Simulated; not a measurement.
# Timings for Al32P31: PBEsol and HSE06

The system is a supercell of composition Al32P31. A run at the HSE06 level (63 atoms, 1×1×1 shifted k mesh) needed 18 s, on one NVIDIA GB200 GPU and 8 threads of an Arm Neoverse V2. Every run below took under a minute.

Cell: 63 atoms, edges of 10.940 Å, angles of 90°, 20.78 Å³ per atom. Single point with forces, populations and analysis of states, computed with an electronic-structure code. Settings: plane waves to 420 eV with PAW; a 1×1×1 shifted k mesh; spin-polarised; symmetry off. HSE06 took 18 s on one NVIDIA GB200 GPU and 8 threads of an Arm Neoverse V2. Result: largest force 0.146 eV/Å.

At one k point in this cell, the results of HSE06 may be off.

Starting cell: 63 atoms, edges of 10.940 Å, angles of 90°, 20.78 Å³ per atom. Its atoms' positions may differ from those above. Relaxation of the atoms, computed with an electronic-structure code. Further output: populations. Settings: plane waves to 420 eV with PAW; a 1×1×1 shifted k mesh; spin-polarised; symmetry off. PBEsol took 3.2 s on one NVIDIA GB200 GPU and 8 threads of an Arm Neoverse V2. Result: gap 0.46 eV, net moment 1.00 μB.

The HSE06 run was launched with `dft run in.yaml --threads 8 --pin off --max-ram 118750MiB --runs-dir r --events-out ev --progress --plain --backend cuda --devices 0, --max-vram 170GiB`.

Times are wall-clock times, each measured once on a shared host, where other jobs can slow it. Other jobs may have used the GPU too. The times of the program are those of a development build of December 2026. With spin, its times can include a search for a lower state. Gaps lie between the cell's highest filled and lowest empty level on the k mesh. Results belong to these settings; their convergence is not shown here.
